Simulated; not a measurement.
# Timings for Ge14H20: PBE and PBE0

Ge14H20 has 34 atoms, and is taken here with a charge of −1 and with spin multiplicity 2. A run at the PBE0-D4/def2-TZVP level (792 basis functions) took 37 s, on one NVIDIA H100 GPU and 4 threads of an AMD EPYC 7R13 (Zen 3). Every run below took under a minute.

Neighbour distances: Ge–Ge 2.45 Å, Ge–H 1.56 Å. Single points, computed with an electronic-structure code. Settings: def2-TZVP (792 functions); unrestricted; no search from other starts; density fitting. Hardware for each run: one NVIDIA H100 GPU and 4 threads of an AMD EPYC 7R13 (Zen 3).

| Method | Energy (hartree) | Wall time | Notes |
| --- | --- | --- | --- |
| PBE-D4 | −29086.03805 | 17 s | started from an earlier run |
| PBE0-D4 | −29086.80811 | 37 s |  |

No cost ratio is given, since the runs differ in settings. The highest filled level lies above zero in at least one run, where the extra charge is then held only by the finite basis.

The PBE0-D4 run was launched with `dft run in.yaml --threads 4 --pin off --events-out ev --progress --plain --max-ram 66560MiB --backend cuda --devices 0, --max-vram 37GiB`.

Each time is the wall time of a single run on a host shared with other jobs, which makes it rough. Other jobs may have used the GPU too. The times of the program are those of a development build of December 2026. Results belong to these settings; their convergence is not shown here.
